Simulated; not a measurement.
Timings for B5: PBE, CCSD(T) and more

B5 has 5 atoms, and is taken here with a charge of +1 and with spin multiplicity 3, which need not be its ground state. A run at the CCSD(T)/def2-TZVPP level (155 basis functions) finished in 11 s, on 4 threads of an AMD EPYC 9R45 (Zen 5), building on an earlier run. Every run below took under a minute.

Neighbour distances: B–B 1.57 to 1.88 Å. Single points, computed with an electronic-structure code. Settings: unrestricted; no search from other starts. Each run used 4 threads of an AMD EPYC 9R45 (Zen 5).

Method      Basis                       Energy (hartree)  Correlation energy (hartree)  Wall time  Notes
PBE-D4      def2-TZVP (155 functions)   −123.46894        –                             0.80 s     started from an earlier run
r²SCAN-D4   def2-TZVP (155 functions)   −123.58371        –                             1.4 s      started from an earlier run
HF          STO-3G (25 functions)       −121.25993        –                             0.10 s
HSE06-D4    def2-TZVP (155 functions)   −123.47236        –                             1.2 s      started from an earlier run
PBE0-D4     def2-TZVP (155 functions)   −123.48053        –                             1.1 s      started from an earlier run
r²SCANh-D4  def2-TZVP (155 functions)   −123.57657        –                             1.6 s      started from an earlier run
MP2         def2-TZVP (155 functions)   −123.22768        −0.36986                      0.80 s     5 frozen orbitals; started from an earlier run
RPA@PBE     def2-TZVP (155 functions)   −123.51655        −0.71258                      1.1 s      5 frozen orbitals; started from an earlier run
CCSD(T)     def2-TZVPP (155 functions)  −123.29640        −0.43858                      11 s       5 frozen orbitals; started from an earlier run

No ratio to PBE-D4/def2-TZVP is drawn for the higher levels, because of different settings or a start from an earlier run. The T1 diagnostic reaches 0.046, so coupled cluster is less dependable here than usual.

The CCSD(T)/def2-TZVPP run was launched with:
    dft run in.yaml --threads 4 --pin off --events-out ev --progress --plain --max-ram 3916MiB

Times are wall-clock times, each measured once on a shared host, where other jobs can slow it. The program was a development build of December 2026, and later builds may differ in speed. The results hold for the settings shown, and need not be converged.
